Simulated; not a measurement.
How long does CCSD(T) take for SnH2Se2Cl2?

SnH2Se2Cl2 (SMILES [Cl][Sn]([Cl])([SeH])[SeH]) has 7 atoms, and is taken here as neutral and with spin multiplicity 1. A run at the CCSD(T)/def2-SVP level (136 basis functions) needed 25 s, on 4 threads of an Arm Neoverse V2. Every run below took under a minute.

Neighbour distances: Sn–Se 2.50 Å, Sn–Cl 2.32 Å, Se–H 1.47 Å. Single points, computed with an electronic-structure code. Settings: core potential. Each run used 4 threads of an Arm Neoverse V2.

Method     Basis                       Energy (hartree)  Correlation energy (hartree)  HOMO–LUMO gap (eV)  Dipole (D)  Wall time  Notes
LDA        def2-TZVPP (258 functions)  −5929.04880       –                             2.88                –           1.9 s
BLYP-D4    def2-TZVPP (258 functions)  −5939.23321       –                             2.91                –           3.4 s
B97M-V     def2-TZVPP (258 functions)  −5938.09138       –                             3.69                –           15 s
r²SCAN-D4  def2-TZVPP (258 functions)  −5939.20856       –                             3.45                2.62        9.5 s      also forces
HSE06-D4   def2-TZVPP (258 functions)  −5938.34027       –                             4.23                –           8.5 s
PBE0-D4    def2-TZVPP (258 functions)  −5938.35110       –                             4.99                –           8.0 s
ωB97X-V    def2-TZVPP (258 functions)  −5938.60538       –                             9.27                –           16 s
PBE-QIDH   def2-TZVPP (258 functions)  −5937.34540       –                             –                   –           13 s       32 frozen orbitals
MP2        def2-TZVPP (258 functions)  −5934.63300       −1.23453                      –                   –           7.5 s      32 frozen orbitals
RPA@PBE    def2-TZVPP (258 functions)  −5935.18370       −1.86929                      –                   –           10 s       32 frozen orbitals
CCSD(T)    def2-SVP (136 functions)    −5933.36963       −0.89609                      –                   –           25 s       32 frozen orbitals

With matching settings and hardware, PBE-QIDH/def2-TZVPP took about 6.6 times as long as LDA/def2-TZVPP, MP2/def2-TZVPP about 4.0 times and RPA@PBE/def2-TZVPP about 5.3 times. No ratio to LDA/def2-TZVPP is drawn for r²SCAN-D4/def2-TZVPP or CCSD(T)/def2-SVP, since the runs differ in settings.

The CCSD(T)/def2-SVP run was launched with:
    dft run in.yaml --threads 4 --pin off --events-out ev --progress --plain --max-ram 11315MiB

Each time is the wall time of a single run on a host shared with other jobs, which makes it rough. The times of the program are those of a development build of December 2026. Unless noted, its times include a search for a lower state from other starts. Results belong to these settings; their convergence is not shown here.
